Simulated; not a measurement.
# CH4AlFOSe at 11 levels of theory: results, times and hardware

CH4AlFOSe has 9 atoms, and is taken here as neutral and with spin multiplicity 1. A run at the CCSD(T)/def2-TZVPP level (239 basis functions) took 3.6 min, on 4 threads of an Arm Neoverse V1.

Neighbour distances include: Al–Se 2.74 Å, C–Se 2.01 Å, Al–F 1.65 Å, Al–O 1.69 Å. Single points, run with an electronic-structure code. Each one ran with 4 threads of an Arm Neoverse V1.

| Method | Basis | Energy (hartree) | Correlation energy (hartree) | HOMO–LUMO gap (eV) | Dipole (D) | Wall time | Notes |
| --- | --- | --- | --- | --- | --- | --- | --- |
| LDA | def2-TZVPP (239 functions) | −2853.79213 | – | 4.17 | – | 1.9 s |  |
| BLYP-D4 | def2-TZVPP (239 functions) | −2859.82856 | – | 4.15 | – | 2.3 s |  |
| B97M-V | def2-TZVPP (239 functions) | −2859.25806 | – | 4.75 | – | 11 s |  |
| r²SCAN-D4 | def2-TZVPP (239 functions) | −2859.67948 | – | 4.77 | 1.34 | 5.5 s | also forces |
| HSE06-D4 | def2-TZVPP (239 functions) | −2859.18306 | – | 5.48 | – | 4.9 s |  |
| PBE0-D4 | def2-TZVPP (239 functions) | −2859.19616 | – | 6.25 | – | 3.9 s |  |
| ωB97X-V | def2-TZVPP (239 functions) | −2859.48066 | – | 10.51 | – | 11 s |  |
| PBE-QIDH | def2-TZVPP (239 functions) | −2858.76282 | – | – | – | 8.0 s | 17 frozen orbitals |
| MP2 | def2-QZVPP (450 functions) | −2857.95936 | −1.38379 | – | – | 26 s | 17 frozen orbitals |
| RPA@PBE | def2-TZVPP (239 functions) | −2858.01622 | −1.57128 | – | – | 7.0 s | 17 frozen orbitals |
| CCSD(T) | def2-TZVPP (239 functions) | −2857.58623 | −1.07586 | – | – | 3.6 min | 17 frozen orbitals |

At the same numerical settings on the same kind of machine, PBE-QIDH/def2-TZVPP took about 4.1 times as long as LDA/def2-TZVPP, RPA@PBE/def2-TZVPP about 3.6 times and CCSD(T)/def2-TZVPP about 110 times. No ratio to LDA/def2-TZVPP is drawn for r²SCAN-D4/def2-TZVPP or MP2/def2-QZVPP, since the runs differ in settings.

Each time is the wall time of a single run on a host shared with other jobs, which makes it rough. The program was a development build of December 2026, and later builds may differ in speed. Unless noted, its times include a search for a lower state from other starts. The results hold for the settings shown, and need not be converged.
